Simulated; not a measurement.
# The cost of calculations on Sr5Pb3Se8

The system is a periodic cell of composition Sr5Pb3Se8. A run at the HSE06 level (64 atoms, 1×1×1 k mesh) finished in 58 s, on one NVIDIA GB300 GPU and 8 threads of an Arm Neoverse V2. Every run below took under a minute.

Cell: 64 atoms, space group P1, edges of 12.324 Å, angles of 90°, 29.25 Å³ per atom. Single point with forces, populations and analysis of states, computed with an electronic-structure code. Settings: plane waves to 420 eV with PAW; a 1×1×1 k mesh; no spin polarisation. HSE06 took 58 s on one NVIDIA GB300 GPU and 8 threads of an Arm Neoverse V2. Result: gap 2.21 eV, largest force 0.250 eV/Å.

Starting cell: 64 atoms, space group P1, edges of 12.318 Å, angles of 90°, 29.20 Å³ per atom. Relaxation of the atoms and part of the cell, computed with an electronic-structure code. Further output: populations. Settings: plane waves to 420 eV with PAW; a 1×1×1 shifted k mesh; no spin polarisation; symmetry off. PBEsol took 9.0 s on one NVIDIA GB300 GPU and 8 threads of an Arm Neoverse V2. Result: relaxed volume 29.25 Å³/atom, gap 2.28 eV.

The HSE06 run was launched with `dft run in.yaml --threads 8 --pin off --max-ram 118750MiB --runs-dir r --events-out ev --progress --plain --backend cuda --devices 0,`.

Times are wall-clock times, each measured once on a shared host, where other jobs can slow it. Other jobs may have used the GPU too. The times of the program are those of a development build of December 2026. Gaps are read on the k mesh, which can miss the band edges. Results belong to these settings; their convergence is not shown here.
